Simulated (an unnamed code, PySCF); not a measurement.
# C2H8BSi: results and run times by method

C2H8BSi (SMILES CBC[SiH2-]) has 12 atoms, and is taken here with a charge of −1 and with spin multiplicity 1. A run at the ωB97M-V/aug-cc-pVTZ level (372 basis functions) finished in 2.1 min in the unnamed code, on 4 threads of an Arm Neoverse V1.

Neighbour distances include: Si–C 1.97 Å, B–C 1.51 to 1.60 Å, Si–H 1.48 Å, C–H 1.09 to 1.10 Å. NMR calculation, run with PySCF 2.14.0 (with in-house routines). Settings: pcSseg-1 (115 functions); density fitting; continuum solvent, dimethylsulfoxide; PBE0. Result: mean C shielding 169.5 ppm, mean H shielding 30.29 ppm, HOMO–LUMO gap 4.78 eV.

Neighbour distances include: Si–C 1.97 Å, B–C 1.51 to 1.60 Å, Si–H 1.48 Å, C–H 1.09 to 1.10 Å. Single point, computed with the unnamed code. Settings: aug-cc-pVTZ (372 functions). ωB97M-V took 2.1 min on 4 threads of an Arm Neoverse V1. Result: energy −395.32725 hartree, HOMO–LUMO gap 4.57 eV.

The ωB97M-V/aug-cc-pVTZ run was launched with `dft run input.yaml --threads 4 --pin off --max-ram 10800MiB --backend cpu --events-out ev --progress --plain --runs-dir out`.

Times are wall-clock times, each measured once on a shared host, where other jobs can slow it. The unnamed code was a development build of December 2026, and later builds may differ in speed. Unless noted, its times include a search for a lower state from other starts. Results belong to these settings; their convergence is not shown here.
